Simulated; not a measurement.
# The cost of calculations on CdI2

The system is a crystal of composition CdI2. A run at the HSE06 level (3 atoms, 4×4×4 k mesh) needed 28 s, on 2 threads of an Arm Neoverse V1. Every run below took under a minute.

Cell: 3 atoms, space group Fm-3m, edges of 5.373 Å, angles of 60°, 36.56 Å³ per atom. Single points with forces and stress, computed with an electronic-structure code. Settings: no spin polarisation. Each run used 2 threads of an Arm Neoverse V1.
- PBE (plane waves to 420 eV with PAW; 6×6×6 mesh; also bands on a path): 3.8 s; no gap, pressure 0.6 GPa
- r²SCAN (plane waves to 500 eV with PAW; 6×6×6 mesh; also bands on a path): 5.0 s; no gap, pressure 0.0 GPa
- HSE06 (plane waves to 420 eV with PAW; 4×4×4 mesh): 28 s; gap 0.10 eV, pressure −0.3 GPa

No ratio to PBE is drawn for r²SCAN or HSE06, since the runs differ in settings.

Starting cell: 3 atoms, space group Fm-3m, edges of 5.410 Å, angles of 60°, 37.32 Å³ per atom. Relaxation of cell and atoms, computed with an electronic-structure code. Settings: plane waves to 500 eV with PAW; a 6×6×6 k mesh; no spin polarisation. r²SCAN took 15 s on 2 threads of an Arm Neoverse V1. Result: relaxed volume 36.56 Å³/atom, no gap.

The HSE06 run was launched with `dft run input.yaml --threads 2 --pin off --max-ram 2211MiB --backend cpu --events-out ev --progress --plain --runs-dir out`.

Times are wall-clock times, each measured once on a host shared with other jobs, which makes it rough. The program was a development build of December 2026, and later builds may differ in speed. Gaps are read on the k mesh, which can miss the band edges. The results hold for the settings shown, and need not be converged.
